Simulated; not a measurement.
# What LDA and r²SCAN cost for Hf36B

The system is a supercell of composition Hf36B. A run at the r²SCAN level (37 atoms, 2×2×2 k mesh) took 17 s, on one NVIDIA H100 GPU and 2 threads of an AMD EPYC 7R13 (Zen 3). Every run below took under a minute.

Cell: 37 atoms, edges of 9.617, 9.617 and 10.122 Å, angles of 90°, 90° and 120°, 21.91 Å³ per atom. Single points with forces, run with an electronic-structure code. Settings: a 2×2×2 k mesh; no spin polarisation. Hardware for each run: one NVIDIA H100 GPU and 2 threads of an AMD EPYC 7R13 (Zen 3).
- LDA (plane waves to 420 eV with PAW (an earlier set)): 23 s; no gap, largest force 0.068 eV/Å
- PBEsol (plane waves to 420 eV with PAW (an earlier set)): 39 s; no gap, largest force 0.026 eV/Å
- r²SCAN (plane waves to 500 eV with PAW (an earlier set)): 17 s; no gap, largest force 0.065 eV/Å

No ratio to LDA is drawn for r²SCAN, since the runs differ in settings.

Times are wall-clock times, each measured once on a host shared with other jobs, which makes it rough. Other jobs may have used the GPU too. The times of the program are those of a development build of December 2026. Results belong to these settings; their convergence is not shown here.
